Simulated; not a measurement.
# What PBE and PBE0 cost for GaSiNH8O

GaSiNH8O has 12 atoms, and is taken here as neutral and with spin multiplicity 1. A geometry optimisation at the PBE0-D4/def2-SVP level (118 basis functions) took 37 s, on 4 threads of an Arm Neoverse V2. Every run below took under five minutes.

Neighbour distances at the start include: Ga–N 1.90 Å, Si–O 1.67 Å, Ga–H 1.56 Å, Si–H 1.49 to 1.50 Å. No bond of normal length joins GaNH4 and SiH4O, which come within 2.25 Å. Geometry optimisation, run with an electronic-structure code. Settings: def2-SVP (118 functions). PBE0-D4 took 37 s on 4 threads of an Arm Neoverse V2. Result: energy −2348.24969 hartree, dipole 5.43 D.

Neighbour distances at the start include: Ga–N 1.90 Å, Si–O 1.68 Å, Ga–H 1.57 Å, Si–H 1.50 to 1.51 Å. No bond of normal length joins GaNH4 and SiH4O, which come within 2.31 Å. Geometry optimisation, computed with an electronic-structure code. Settings: def2-SVP (118 functions). PBE took 2.0 min on 2 threads of an Arm Neoverse N1. Result: energy −2348.15768 hartree, dipole 5.39 D.

The PBE0-D4 run was launched with `dft run input.yaml --threads 4 --pin off --max-ram 5120MiB --backend cpu --events-out ev --progress --plain --runs-dir out`.

Times are wall-clock times, each measured once on a shared host, where other jobs can slow it. The program was a development build of December 2026, and later builds may differ in speed. Unless noted, its times include a search for a lower state from other starts. Results belong to these settings; their convergence is not shown here.
